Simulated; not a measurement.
# LiSr2Ti6N2O11 at 2 levels of theory: results, times and hardware

The system is a periodic cell of composition LiSr2Ti6N2O11. A run at the r²SCAN level (22 atoms, 9×9×4 k mesh) took 12 min, on 2 threads of an Intel Xeon at 2.5 GHz (Skylake/Cascade Lake).

Cell: 22 atoms, space group Cm, edges of 7.798, 7.798 and 9.388 Å, angles of 97.4°, 97.4° and 28.9°, 12.41 Å³ per atom. Single points with forces, stress, populations and field gradients, computed with an electronic-structure code. Settings: no spin polarisation. Each one ran with 2 threads of an Intel Xeon at 2.5 GHz (Skylake/Cascade Lake).
- PBE (plane waves to 420 eV with PAW; 8×8×4 mesh): 5.6 min; no gap, pressure −1.1 GPa, largest force 0.161 eV/Å
- r²SCAN (plane waves to 500 eV with PAW; 9×9×4 mesh): 12 min; no gap, pressure −4.7 GPa, largest force 0.394 eV/Å

No ratio is drawn from the two times, since the runs differ in settings.

The r²SCAN run was launched with `dft run input.yaml --threads 2 --pin off --max-ram 5120MiB --backend cpu --events-out ev --progress --plain --runs-dir out`.

Times are wall-clock times, each measured once on a shared host, where other jobs can slow it. The times of the program are those of a development build of December 2026. The results hold for the settings shown, and need not be converged.
